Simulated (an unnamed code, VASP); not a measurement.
# How long does r²SCAN take for KBiF6?

The system is a periodic cell of composition KBiF6. A run at the r²SCAN level (32 atoms, 4×4×4 k mesh) needed 2.1 min in the unnamed code, on 1 thread of an Arm Neoverse V2.

Cell: 32 atoms, space group Ia-3, edges of 8.913 Å, angles of 109.5°, 17.04 Å³ per atom. Single points with forces, stress, populations and field gradients, computed with the unnamed code. Settings: a 4×4×4 k mesh; no spin polarisation. Hardware for each run: 1 thread of an Arm Neoverse V2.

| Method | Basis | Gap (eV) | Pressure (GPa) | Largest force (eV/Å) | Wall time | Notes |
| --- | --- | --- | --- | --- | --- | --- |
| PBE | PAW, 420 eV | 3.08 | 2.4 | 0.086 | 66 s |  |
| r²SCAN | PAW, 500 eV | 3.66 | −1.4 | 0.382 | 2.1 min | also fields on a grid |

No cost ratio is given, since the runs differ in settings.

The cell is the same as above. Single point with forces, stress and field gradients, computed with VASP 6.6.1. Settings: plane waves to 580 eV with PAW (Bi_d, F, K_sv); a 4×4×4 k mesh; no spin polarisation. r²SCAN result: gap 3.61 eV, pressure −0.8 GPa, largest force 0.191 eV/Å.

The r²SCAN (unnamed code) run was launched with `dft run input.yaml --threads 1 --pin off --max-ram 3072MiB --backend cpu --events-out ev --progress --plain --runs-dir out`.

Each time is the wall time of a single run on a shared host, where other jobs can slow it. The times of the unnamed code are those of a development build of December 2026. Gaps are read on the k mesh, which can miss the band edges. Results belong to these settings; their convergence is not shown here.
